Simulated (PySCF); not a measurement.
# GdB2H8: results and run times by method

GdB2H8 has 11 atoms, and is taken here with a charge of +1 and with spin multiplicity 1. A run at the PBE0 level (101 basis functions) took 6.5 s in PySCF, on 2 threads of an Arm Neoverse V1, building on an earlier run.

Neighbour distances: Gd–B 2.46 Å, Gd–H 2.24 Å, B–H 1.19 to 1.27 Å. Single points with forces, run with PySCF 2.14.0. Settings: Gd lcecp-1-SVP with ECP53, B def2-SVP, H def2-SVP (101 functions); density fitting; 7 f electrons in the core, outside the multiplicity; started from an earlier run. Hardware for each run: 2 threads of an Arm Neoverse V1.
- PBE: 6.5 s; energy −90.02170 hartree, HOMO–LUMO gap 3.38 eV
- M06-L: 10 s; energy −90.15157 hartree, HOMO–LUMO gap 4.54 eV
- HF: 2.4 s; energy −89.22122 hartree, HOMO–LUMO gap 11.99 eV
- PBE0: 6.5 s; energy −90.03515 hartree, HOMO–LUMO gap 5.63 eV

No ratio to PBE is drawn for M06-L or PBE0, because of a start from an earlier run.

The PBE0 run was launched with `OMP_NUM_THREADS=2 python run.py`.

Each time is the wall time of a single run on a host shared with other jobs, which makes it rough. The results hold for the settings shown, and need not be converged.
